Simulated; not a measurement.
# C4H8F2SSi: results and run times by method

C4H8F2SSi (SMILES CC1(F)[SiH2]CSC1F) has 16 atoms, and is taken here as neutral and with spin multiplicity 1. A run at the r²SCAN-D4/def2-SVP level (160 basis functions) finished in 2.5 s, on 4 threads of an Arm Neoverse V1.

Neighbour distances include: C–S 1.83 to 1.84 Å, Si–C 1.91 to 1.93 Å, C–F 1.36 to 1.40 Å, C–C 1.52 to 1.53 Å. Single points, run with an electronic-structure code. Each one ran with 4 threads of an Arm Neoverse V1.
- r²SCAN-D4 (def2-SVP, 160 functions; no search from other starts): 2.5 s; energy −1043.87900 hartree
- HF (STO-3G, 56 functions): 0.28 s; energy −1029.17186 hartree

No cost ratio is given, since the runs differ in settings.

The r²SCAN-D4/def2-SVP run was launched with `dft run input.yaml --threads 4 --pin off --max-ram 7830MiB --events-out events.jsonl --progress --plain --runs-dir runs`.

Times are wall-clock times, each measured once on a shared host, where other jobs can slow it. The program was a development build of December 2026, and later builds may differ in speed. Unless noted, its times include a search for a lower state from other starts. The results hold for the settings shown, and need not be converged.
